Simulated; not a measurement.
# C2H9AlClN: results and run times by method

C2H9AlClN (SMILES [CH3][Al-]([CH3])([NH3+])[Cl]) has 14 atoms, and is taken here as neutral and with spin multiplicity 1. A run at the CCSD(T)/def2-TZVPP level (303 basis functions) finished in 16 min, on 4 threads of an Arm Neoverse V1.

Neighbour distances include: Al–Cl 2.17 Å, Al–N 2.05 Å, Al–C 1.96 Å, N–H 1.01 to 1.02 Å. Single points, run with an electronic-structure code. Each run used 4 threads of an Arm Neoverse V1.

| Method | Basis | Energy (hartree) | Correlation energy (hartree) | HOMO–LUMO gap (eV) | Dipole (D) | Wall time | Notes |
| --- | --- | --- | --- | --- | --- | --- | --- |
| BLYP-D4 | def2-TZVPP (303 functions) | −839.16321 | – | 4.62 | – | 3.5 s |  |
| revPBE-D4 | def2-TZVPP (303 functions) | −839.06418 | – | 4.81 | – | 3.1 s |  |
| B97M-V | def2-TZVPP (303 functions) | −839.04125 | – | 5.32 | – | 14 s |  |
| r²SCAN-D4 | def2-TZVPP (303 functions) | −839.08740 | – | 5.80 | 5.66 | 8.0 s | also forces |
| CAM-B3LYP-D4 | def2-TZVPP (303 functions) | −839.17809 | – | 8.99 | – | 6.0 s |  |
| HSE06-D4 | def2-TZVPP (303 functions) | −838.77539 | – | 6.12 | – | 5.5 s |  |
| PBE0-D4 | def2-TZVPP (303 functions) | −838.79827 | – | 6.89 | – | 5.5 s |  |
| PBE-QIDH | def2-TZVPP (303 functions) | −838.60617 | – | – | – | 9.5 s | 13 frozen orbitals |
| MP2 | def2-QZVPP (581 functions) | −838.01154 | −0.93119 | – | – | 40 s | 13 frozen orbitals |
| RPA@PBE | def2-TZVPP (303 functions) | −838.46399 | −1.46050 | – | – | 8.5 s | 13 frozen orbitals |
| CCSD(T) | def2-TZVPP (303 functions) | −838.01561 | −0.96181 | – | – | 16 min | 13 frozen orbitals |

On like hardware and at like settings, PBE-QIDH/def2-TZVPP took about 2.7 times as long as BLYP-D4/def2-TZVPP, RPA@PBE/def2-TZVPP about 2.5 times and CCSD(T)/def2-TZVPP about 290 times. No ratio to BLYP-D4/def2-TZVPP is drawn for r²SCAN-D4/def2-TZVPP or MP2/def2-QZVPP, since the runs differ in settings.

The CCSD(T)/def2-TZVPP run was launched with `dft run in.yaml --threads 4 --pin off --events-out ev --progress --plain --max-ram 10444MiB`.

Each time is the wall time of a single run on a shared host, where other jobs can slow it. The times of the program are those of a development build of December 2026. Unless noted, its times include a search for a lower state from other starts. Results belong to these settings; their convergence is not shown here.
